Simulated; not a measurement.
# How long does MP2 take for C2H3InS?

C2H3InS (SMILES C1=[CH][InH][S]1) has 7 atoms, and is taken here as neutral and with spin multiplicity 3, which need not be its ground state. A run at the MP2/def2-TZVP level (167 basis functions) took 14 s, on 2 threads of an Arm Neoverse V1. Every run below took under a minute.

Neighbour distances include: In–S 2.69 Å, In–C 2.24 Å, C–S 1.96 Å, C–C 1.43 Å. The geometry need not be a minimum. Single point, run with an electronic-structure code. Settings: def2-TZVP (167 functions); unrestricted; core potential. r²SCAN50 took 46 s on 2 threads of an Arm Neoverse V1. Result: energy −666.09810 hartree.

Another geometry was used too. Neighbour distances include: In–S 2.54 Å, In–C 2.13 to 2.61 Å, C–S 1.78 Å, C–C 1.26 Å. The geometry need not be a minimum. Single point, computed with an electronic-structure code. Settings: def2-TZVP (167 functions); unrestricted; core potential. MP2 (11 frozen orbitals) took 14 s on 2 threads of an Arm Neoverse V1. Result: energy −664.86041 hartree, correlation energy −0.73658 hartree.

The MP2 run was launched with `dft run in.yaml --threads 2 --pin off --events-out ev --progress --plain --max-ram 4352MiB`.

Times are wall-clock times, each measured once on a shared host, where other jobs can slow it. The times of the program are those of a development build of December 2026. Unless noted, its times include a search for a lower state from other starts. The results hold for the settings shown, and need not be converged.
